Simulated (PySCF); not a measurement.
# What PBE and CCSD(T) cost for CHF2O3S

CHF2O3S has 8 atoms, and is taken here with a charge of −1 and with spin multiplicity 1. A run at the CCSD(T)/def2-SVPD level (170 basis functions) needed 6.3 min in PySCF, on 2 threads of an Intel Xeon 6975P-C (Granite Rapids).

Neighbour distances: S–O 1.45 Å, C–S 1.83 Å, C–F 1.36 Å, C–H 1.09 Å. Single points, run with PySCF 2.14.0. Settings: density fitting. Hardware for each run: 2 threads of an Intel Xeon 6975P-C (Granite Rapids).

| Method | Basis | Energy (hartree) | Correlation energy (hartree) | HOMO–LUMO gap (eV) | Wall time | Notes |
| --- | --- | --- | --- | --- | --- | --- |
| PBE-D4 | def2-TZVPPD (305 functions) | −861.94974 | – | 4.45 | 19 s |  |
| SVWN5 | def2-TZVPPD (305 functions) | −858.04997 | – | 4.71 | 14 s |  |
| r²SCAN-D4 | def2-TZVPPD (305 functions) | −862.33767 | – | 5.41 | 32 s |  |
| B3LYP-D4 | def2-TZVPPD (305 functions) | −862.58341 | – | 6.08 | 14 s |  |
| PBE0-D4 | def2-TZVPPD (305 functions) | −861.96285 | – | 6.57 | 13 s |  |
| ωB97M-V | def2-TZVPPD (305 functions) | −862.43010 | – | 9.42 | 69 s |  |
| PBE-QIDH | def2-TZVPPD (305 functions) | −861.81325 | – | – | 14 s | 11 frozen orbitals |
| MP2 | def2-TZVPPD (305 functions) | −861.27579 | −1.57100 | – | 4.5 s | 11 frozen orbitals |
| CCSD(T) | def2-SVPD (170 functions) | −860.27448 | −1.31341 | – | 6.3 min | 11 frozen orbitals |

With matching settings and hardware, ωB97M-V/def2-TZVPPD took about 3.6 times as long as PBE-D4/def2-TZVPPD, PBE-QIDH/def2-TZVPPD about 0.73 times and MP2/def2-TZVPPD about 0.24 times. A ratio under one can come from fewer iterations or a quieter host. No ratio to PBE-D4/def2-TZVPPD is drawn for CCSD(T)/def2-SVPD, since the runs differ in settings.

The CCSD(T)/def2-SVPD run was launched with `python input.py`.

Times are wall-clock times, each measured once on a shared host, where other jobs can slow it. The results hold for the settings shown, and need not be converged.
